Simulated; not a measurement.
# Si4H6O at 2 levels of theory: results, times and hardware

Si4H6O (SMILES [SiH2]=[SiH][Si-]=[O+][SiH3]) has 11 atoms, and is taken here as neutral and with spin multiplicity 1. A run at the r²SCAN-D4/def2-SVP level (116 basis functions) needed 1.2 s, on 2 threads of an Intel Xeon 6975P-C (Granite Rapids). Every run below took under ten seconds.

Neighbour distances: Si–Si 2.22 to 2.23 Å, Si–O 1.61 to 1.65 Å, Si–H 1.46 to 1.51 Å. Single points, computed with an electronic-structure code. Each one ran with 2 threads of an Intel Xeon 6975P-C (Granite Rapids).
- r²SCAN-D4 (def2-SVP, 116 functions; no search from other starts): 1.2 s; energy −1236.19306 hartree, HOMO–LUMO gap 1.71 eV
- HF (STO-3G, 47 functions): 0.18 s; energy −1219.61180 hartree

No ratio is drawn from the two times, since the runs differ in settings.

The r²SCAN-D4/def2-SVP run was launched with `dft run input.yaml --threads 2 --pin off --max-ram 4350MiB --events-out events.jsonl --progress --plain --runs-dir runs`.

Times are wall-clock times, each measured once on a host shared with other jobs, which makes it rough. The program was a development build of December 2026, and later builds may differ in speed. Unless noted, its times include a search for a lower state from other starts. The results hold for the settings shown, and need not be converged.
